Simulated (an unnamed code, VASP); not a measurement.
# Cs3RbSe2 at 2 levels of theory: results, times and hardware

The system is a crystal of composition Cs3RbSe2. A relaxation of cell and atoms at the r²SCAN+rVV10 level (6 atoms, 6×6×6 k mesh) finished in 3.3 min in the unnamed code, on 2 threads of an AMD EPYC 7R43 (Zen 3).

Starting cell: 6 atoms, space group Immm, edges of 9.649 Å, angles of 149.6°, 139.8° and 51.2°, 48.68 Å³ per atom. Relaxation of cell and atoms, run with the unnamed code. Settings: plane waves to 500 eV with PAW; a 6×6×6 k mesh; no spin polarisation. r²SCAN+rVV10 took 3.3 min on 2 threads of an AMD EPYC 7R43 (Zen 3). Result: relaxed volume 49.59 Å³/atom, gap 0.74 eV.

The cell is the same as at the start above. Single point with forces and stress, computed with VASP 6.6.1. Settings: plane waves to 500 eV with PAW (Cs_sv, Rb_sv, Se); a 6×6×6 k mesh; no spin polarisation; PBEsol. Result: gap 0.38 eV, pressure 0.1 GPa.

The r²SCAN+rVV10 run was launched with `dft run input.yaml --threads 2 --pin off --max-ram 2211MiB --backend cpu --events-out ev --progress --plain --runs-dir out`.

Each time is the wall time of a single run on a host shared with other jobs, which makes it rough. The times of the unnamed code are those of a development build of December 2026. Gaps are read on the k mesh, which can miss the band edges. The results hold for the settings shown, and need not be converged.
